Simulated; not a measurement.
# FeGa2N2 at 2 levels of theory: results, times and hardware

The system is a crystal of composition FeGa2N2. A run at the r²SCAN level (5 atoms, 8×8×6 k mesh) took 55 s, on 1 thread of an Intel Xeon at 2.5 GHz (Skylake/Cascade Lake).

Cell: 5 atoms, space group P4/mmm, edges of 4.681, 4.681 and 4.781 Å, angles of 90°, 20.95 Å³ per atom. Single points with forces and stress, run with an electronic-structure code. Settings: an 8×8×6 k mesh; no spin polarisation. Hardware for each run: 1 thread of an Intel Xeon at 2.5 GHz (Skylake/Cascade Lake).

| Method | Basis | Gap (eV) | Pressure (GPa) | Largest force (eV/Å) | Wall time | Notes |
| --- | --- | --- | --- | --- | --- | --- |
| PBE | PAW, 420 eV | none | 0.0 | 0.001 | 3.6 min | also bands on a path, DOS, Bader charges and populations |
| r²SCAN | PAW, 500 eV | none | −2.5 | 0.976 | 55 s |  |

No cost ratio is given, since the runs differ in settings.

The r²SCAN run was launched with `dft run input.yaml --threads 1 --pin off --max-ram 2560MiB --backend cpu --events-out ev --progress --plain --runs-dir out`.

Times are wall-clock times, each measured once on a shared host, where other jobs can slow it. The times of the program are those of a development build of December 2026. The results hold for the settings shown, and need not be converged.
